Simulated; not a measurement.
What r²SCAN and CCSD(T) cost for C3H9FSi

C3H9FSi (SMILES CCC(F)[SiH3]) has 14 atoms, and is taken here as neutral and with spin multiplicity 1. A run at the CCSD(T)/def2-SVP level (119 basis functions) took 14 s, on 2 threads of an Intel Xeon at 2.7 GHz.

Neighbour distances include: Si–C 1.91 Å, C–F 1.41 Å, C–C 1.52 to 1.53 Å, Si–H 1.49 to 1.50 Å. Single points, computed with an electronic-structure code. Hardware for each run: 2 threads of an Intel Xeon at 2.7 GHz.

Method   Basis                       Energy (hartree)  Correlation energy (hartree)  Wall time  Notes
MP2      def2-TZVPP (292 functions)  −508.20441        −0.90265                      9.0 s      9 frozen orbitals
CCSD(T)  def2-SVP (119 functions)    −507.74798        −0.80289                      14 s       9 frozen orbitals

No ratio is drawn from the two times, since the runs differ in settings.

Another geometry was used too. Neighbour distances include: Si–C 1.92 Å, C–F 1.40 Å, C–C 1.52 Å, Si–H 1.46 Å. Single point, run with an electronic-structure code. Settings: def2-SVP (119 functions); no search from other starts. r²SCAN-D4 took 2.0 s on 2 threads of an Intel Xeon at 2.7 GHz. Result: energy −508.64929 hartree, HOMO–LUMO gap 7.46 eV.

The CCSD(T)/def2-SVP run was launched with:
    dft run input.yaml --threads 2 --pin off --max-ram 5220MiB --events-out events.jsonl --progress --plain --runs-dir runs

Times are wall-clock times, each measured once on a host shared with other jobs, which makes it rough. The times of the program are those of a development build of December 2026. Unless noted, its times include a search for a lower state from other starts. Results belong to these settings; their convergence is not shown here.
